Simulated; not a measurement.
# What PBE and r²SCAN cost for GeF

The system is a crystal of composition GeF. A run at the r²SCAN level (4 atoms, 10×10×8 k mesh) needed 18 s, on 1 thread of an Intel Xeon 6975P-C (Granite Rapids).

Starting cell: 4 atoms, space group Cmcm, edges of 6.472, 6.472 and 4.207 Å, angles of 90°, 90° and 148.7°, 22.88 Å³ per atom. Relaxation of cell and atoms, computed with an electronic-structure code. Settings: plane waves to 420 eV with PAW; a 10×10×8 k mesh; no spin polarisation. PBE took 86 s on 1 thread of an Intel Xeon 6975P-C (Granite Rapids). Result: relaxed volume 23.42 Å³/atom, no gap.

Another cell: 4 atoms, space group Cmcm, edges of 6.576, 6.576 and 4.218 Å, angles of 90°, 90° and 149.1°, 23.42 Å³ per atom. Single point with forces and stress, run with an electronic-structure code. Settings: plane waves to 500 eV with PAW; a 10×10×8 k mesh; no spin polarisation. r²SCAN took 18 s on 1 thread of an Intel Xeon 6975P-C (Granite Rapids). Result: no gap, pressure −2.6 GPa, largest force 0.684 eV/Å.

The forces show that the atoms are well away from equilibrium.

The r²SCAN run was launched with `dft run input.yaml --threads 1 --pin off --max-ram 2560MiB --backend cpu --events-out ev --progress --plain --runs-dir out`.

Times are wall-clock times, each measured once on a shared host, where other jobs can slow it. The program was a development build of December 2026, and later builds may differ in speed. The results hold for the settings shown, and need not be converged.
